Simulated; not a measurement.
# What PBE and PBE0 cost for Pb3O2

Pb3O2 has 5 atoms, and is taken here as neutral and with spin multiplicity 1. A run at the PBE0-D4/def2-TZVP level (212 basis functions) needed 8.5 s, on 4 threads of an Arm Neoverse V2.

Neighbour distances: Pb–Pb 3.36 Å, Pb–O 2.09 to 2.26 Å. Single points, run with an electronic-structure code. Settings: def2-TZVP (212 functions); no search from other starts; core potential. Each run used 4 threads of an Arm Neoverse V2.

| Method | Energy (hartree) | HOMO–LUMO gap (eV) | Wall time | Notes |
| --- | --- | --- | --- | --- |
| PBE-D4 | −729.15997 | – | 2.7 s | started from an earlier run |
| r²SCAN-D4 | −729.39540 | 0.01 | 7.5 s | started from an earlier run |
| PBE0-D4 | −729.02642 | 0.81 | 8.5 s |  |

No ratio to PBE-D4 is drawn for r²SCAN-D4 or PBE0-D4, because of different settings or a start from an earlier run.

The PBE0-D4 run was launched with `dft run in.yaml --threads 4 --pin off --events-out ev --progress --plain --max-ram 4787MiB`.

Each time is the wall time of a single run on a shared host, where other jobs can slow it. The program was a development build of December 2026, and later builds may differ in speed. The results hold for the settings shown, and need not be converged.
